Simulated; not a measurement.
# Timings for Sn26H31Br: PBE, B3LYP and more

Sn26H31Br has 58 atoms, and is taken here with a charge of +1 and with spin multiplicity 2. A run at the B3LYP-D4/def2-SVP level (863 basis functions) finished in 68 s, on one NVIDIA H100 GPU and 11 threads of an AMD EPYC 7R13 (Zen 3), building on an earlier run. Every run below took under five minutes.

Neighbour distances: Sn–Sn 2.80 to 2.82 Å, Sn–Br 2.56 Å, Sn–H 1.72 to 1.73 Å. Single points, computed with an electronic-structure code. Settings: def2-SVP (863 functions); unrestricted; no search from other starts; density fitting; core potential. Each run used one NVIDIA H100 GPU and 11 threads of an AMD EPYC 7R13 (Zen 3).
- PBE-D4 (started from an earlier run): 21 s; energy −8164.30422 hartree
- B3LYP-D4 (started from an earlier run): 68 s; energy −8166.77179 hartree
- PBE0-D4: 69 s; energy −8164.69166 hartree

No ratio to PBE-D4 is drawn for B3LYP-D4 or PBE0-D4, because of different settings or a start from an earlier run.

The B3LYP-D4 run was launched with `dft run in.yaml --threads 11 --pin off --events-out ev --progress --plain --max-ram 174080MiB --backend cuda --devices 0, --max-vram 75GiB`.

Each time is the wall time of a single run on a shared host, where other jobs can slow it. The times of the program are those of a development build of December 2026. The results hold for the settings shown, and need not be converged.
